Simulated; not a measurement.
# The cost of calculations on BeI2

BeI2 has 3 atoms, and is taken here as neutral and with spin multiplicity 3, which need not be its ground state. A run at the CCSD(T)/def2-TZVPP level (119 basis functions) took 12 s, on 4 threads of an Arm Neoverse V2, building on an earlier run. Every run below took under a minute.

Neighbour distances: I–I 3.30 Å, Be–I 2.39 Å. Single points, computed with an electronic-structure code. Settings: unrestricted; no search from other starts; core potential; started from an earlier run. Hardware for each run: 4 threads of an Arm Neoverse V2.

| Method | Basis | Energy (hartree) | Correlation energy (hartree) | Wall time | Notes |
| --- | --- | --- | --- | --- | --- |
| BLYP-D4 | def2-TZVP (119 functions) | −610.05037 | – | 1.1 s |  |
| PBE-D4 | def2-TZVP (119 functions) | −610.10911 | – | 1.1 s |  |
| r²SCAN-D4 | def2-TZVP (119 functions) | −610.38644 | – | 2.4 s |  |
| HSE06-D4 | def2-TZVP (119 functions) | −610.15882 | – | 1.6 s |  |
| LC-ωPBE | def2-TZVP (119 functions) | −610.20193 | – | 2.3 s |  |
| ωB97M-V | def2-TZVP (119 functions) | −610.10497 | – | 5.5 s |  |
| MP2 | def2-TZVP (119 functions) | −609.00538 | −1.03629 | 1.1 s | 8 frozen orbitals |
| RPA@PBE | def2-TZVP (119 functions) | −609.28045 | −1.34022 | 2.2 s | 8 frozen orbitals |
| CCSD(T) | def2-TZVPP (119 functions) | −608.97855 | −1.00946 | 12 s | 8 frozen orbitals |

No ratio to PBE-D4/def2-TZVP is drawn for the higher levels, because of different settings or a start from an earlier run.

The CCSD(T)/def2-TZVPP run was launched with `dft run in.yaml --threads 4 --pin off --events-out ev --progress --plain --max-ram 3916MiB`.

Times are wall-clock times, each measured once on a shared host, where other jobs can slow it. The program was a development build of December 2026, and later builds may differ in speed. Results belong to these settings; their convergence is not shown here.
